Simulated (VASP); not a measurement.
# Ni3Bi at 2 levels of theory: results, times and hardware

The system is a crystal of composition Ni3Bi. A relaxation of cell and atoms at the r²SCAN level (4 atoms, 12×12×12 k mesh) needed 29 min in VASP, with 1 MPI rank on an AMD EPYC (Zen 5).

Starting cell: 4 atoms, space group Pm-3m, edges of 3.822 Å, angles of 90°, 13.96 Å³ per atom. Relaxations of cell and atoms, computed with VASP 6.6.1. Further output: populations. Settings: plane waves to 600 eV with PAW (Bi_d, Ni); spin-polarised.
- PBE (6×6×6 mesh): 1.9 min with 1 MPI rank on an Intel Xeon Platinum 8259CL (Cascade Lake); relaxed volume 14.15 Å³/atom, no gap
- r²SCAN (12×12×12 mesh): 29 min with 1 MPI rank on an AMD EPYC (Zen 5); relaxed volume 13.63 Å³/atom, no gap

No ratio is drawn from the two times, since the runs differ in hardware and settings. The time of r²SCAN includes a first step with PBE, which took 2.3 min.

Each step of the r²SCAN run was launched with `mpirun -np 1 vasp_std > vasp.out`.

Each time is the wall time of a single run on a shared host, where other jobs can slow it. Some runs may not have reached the lowest state. Results belong to these settings; their convergence is not shown here.
